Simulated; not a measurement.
# C6H11: results and run times by method

C6H11 has 17 atoms, and is taken here with a charge of −1 and with spin multiplicity 1. A run at the PBE0-D4/def2-TZVPD level (321 basis functions) took 6.5 s, on 4 threads of an Arm Neoverse V2. Every run below took under ten seconds.

Neighbour distances: C–C 1.49 to 1.54 Å, C–H 1.10 to 1.12 Å. Single points, computed with an electronic-structure code. Settings: def2-TZVPD (321 functions); no search from other starts. Hardware for each run: 4 threads of an Arm Neoverse V2.

| Method | Energy (hartree) | HOMO–LUMO gap (eV) | Wall time | Notes |
| --- | --- | --- | --- | --- |
| PBE-D4 | −234.96587 | 0.91 | 4.9 s | started from an earlier run |
| LC-ωPBE | −235.12421 | 5.41 | 6.5 s | started from an earlier run |
| PBE0-D4 | −234.99878 | 2.02 | 6.5 s |  |

No ratio to PBE-D4 is drawn for LC-ωPBE or PBE0-D4, because of different settings or a start from an earlier run. The highest filled level lies above zero in at least one run, where the extra charge is then held only by the finite basis.

The PBE0-D4 run was launched with `dft run in.yaml --threads 4 --pin off --events-out ev --progress --plain --max-ram 4787MiB`.

Times are wall-clock times, each measured once on a host shared with other jobs, which makes it rough. The times of the program are those of a development build of December 2026. The results hold for the settings shown, and need not be converged.
